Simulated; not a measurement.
# What PBE0 and CCSD(T) cost for AlSi2H4Cl

AlSi2H4Cl (SMILES [SiH2]=[SiH][AlH][Cl]) has 8 atoms, and is taken here as neutral and with spin multiplicity 1. A run at the CCSD(T)/def2-SVP level (92 basis functions) finished in 14 s, on 1 thread of an AMD EPYC (Zen 3). Every run below took under a minute.

Neighbour distances include: Al–Cl 2.13 Å, Si–Si 2.18 Å, Al–Si 2.39 Å, Si–H 1.50 to 1.51 Å. Single points, computed with an electronic-structure code. Hardware for each run: 1 thread of an AMD EPYC (Zen 3).
- PBE0 (def2-TZVPD, 211 functions; also forces): 31 s; energy −1283.56169 hartree, HOMO–LUMO gap 3.64 eV, dipole 1.57 D
- MP2 (def2-TZVPP, 224 functions; 20 frozen orbitals): 20 s; energy −1282.16311 hartree, correlation energy −0.50021 hartree
- CCSD(T) (def2-SVP, 92 functions; 20 frozen orbitals): 14 s; energy −1281.67515 hartree, correlation energy −0.45566 hartree

No ratio to PBE0/def2-TZVPD is drawn for MP2/def2-TZVPP or CCSD(T)/def2-SVP, since the runs differ in settings.

The CCSD(T)/def2-SVP run was launched with `dft run input.yaml --threads 1 --pin off --max-ram 2610MiB --events-out events.jsonl --progress --plain --runs-dir runs`.

Times are wall-clock times, each measured once on a shared host, where other jobs can slow it. The times of the program are those of a development build of December 2026. Unless noted, its times include a search for a lower state from other starts. Results belong to these settings; their convergence is not shown here.
